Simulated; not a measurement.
# What HF and r²SCAN cost for C5H6N2S

C5H6N2S (SMILES c1nnsc1C1CC1) has 14 atoms, and is taken here as neutral and with spin multiplicity 1. A run at the r²SCAN-D4/def2-SVP level (146 basis functions) took 2.0 s, on 4 threads of an Arm Neoverse V1. Every run below took under ten seconds.

Neighbour distances include: N–S 1.66 Å, C–S 1.72 Å, N–N 1.25 Å, C–N 1.34 Å. Single points, run with an electronic-structure code. Each run used 4 threads of an Arm Neoverse V1.

| Method | Basis | Energy (hartree) | Wall time | Notes |
| --- | --- | --- | --- | --- |
| r²SCAN-D4 | def2-SVP (146 functions) | −701.21853 | 2.0 s | no search from other starts |
| HF | STO-3G (50 functions) | −691.09701 | 0.22 s |  |

No cost ratio is given, since the runs differ in settings.

The r²SCAN-D4/def2-SVP run was launched with `dft run input.yaml --threads 4 --pin off --max-ram 7830MiB --events-out events.jsonl --progress --plain --runs-dir runs`.

Each time is the wall time of a single run on a shared host, where other jobs can slow it. The program was a development build of December 2026, and later builds may differ in speed. Unless noted, its times include a search for a lower state from other starts. The results hold for the settings shown, and need not be converged.
